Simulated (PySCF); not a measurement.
# C6H12F2O2Si: results and run times by method

C6H12F2O2Si (SMILES C[Si](C)(C)C1OC(F)OC1F) has 23 atoms, and is taken here as neutral and with spin multiplicity 1. An NMR calculation at the B97-2/pcSseg-1 level (254 basis functions) took 65 s in PySCF, on 1 thread of an Arm Neoverse V1.

Neighbour distances include: Si–C 1.90 to 1.93 Å, C–F 1.38 to 1.39 Å, C–O 1.35 to 1.44 Å, C–C 1.52 Å. NMR calculation, run with PySCF 2.14.0 (with in-house routines). Settings: pcSseg-1 (254 functions); density fitting; continuum solvent, cyclohexane. B97-2 took 65 s on 1 thread of an Arm Neoverse V1. Result: mean C shielding 134.9 ppm, mean H shielding 30.20 ppm, HOMO–LUMO gap 9.27 eV.

Another geometry was used too. Neighbour distances include: Si–C 1.90 to 1.96 Å, C–F 1.37 to 1.40 Å, C–O 1.35 to 1.46 Å, C–C 1.54 Å. NMR calculation, computed with PySCF 2.14.0 (with in-house routines). Settings: pcSseg-1 (254 functions); density fitting; continuum solvent, methanol. BP86 took 47 s on 1 thread of an Arm Neoverse V1. Result: mean C shielding 126.2 ppm, mean H shielding 29.78 ppm, HOMO–LUMO gap 7.00 eV.

Each time is the wall time of a single run on a shared host, where other jobs can slow it. Results belong to these settings; their convergence is not shown here.
